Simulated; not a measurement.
How long does r²SCANh take for Si3H4OF2?

Si3H4OF2 has 10 atoms, and is taken here as neutral and with spin multiplicity 1. A geometry optimisation at the r²SCANh-D4/STO-3G level (46 basis functions) needed 2.0 min, on 1 thread of an Intel Xeon 6975P-C (Granite Rapids). Every run below took under five minutes.

Neighbour distances at the start: Si–Si 2.46 Å, Si–F 1.64 to 1.66 Å, Si–O 1.56 to 1.61 Å, Si–H 1.45 to 1.51 Å. Geometry optimisation, run with an electronic-structure code. Settings: STO-3G (46 functions). r²SCANh-D4 took 2.0 min on 1 thread of an Intel Xeon 6975P-C (Granite Rapids). Result: energy −1131.69269 hartree, dipole 3.22 D.

Neighbour distances at the start: Si–Si 2.46 Å, Si–F 1.64 to 1.66 Å, Si–O 1.56 to 1.61 Å, Si–H 1.45 to 1.51 Å. Geometry optimisation, computed with an electronic-structure code. Settings: def2-SVP (116 functions). LDA took 50 s on 2 threads of an Intel Xeon Platinum 8488C (Sapphire Rapids). Result: energy −1140.16739 hartree, dipole 1.03 D.

The r²SCANh-D4/STO-3G run was launched with:
    dft run input.yaml --threads 1 --pin off --max-ram 2048MiB --backend cpu --events-out ev --progress --plain --runs-dir out

Times are wall-clock times, each measured once on a shared host, where other jobs can slow it. The program was a development build of December 2026, and later builds may differ in speed. Unless noted, its times include a search for a lower state from other starts. Results belong to these settings; their convergence is not shown here.
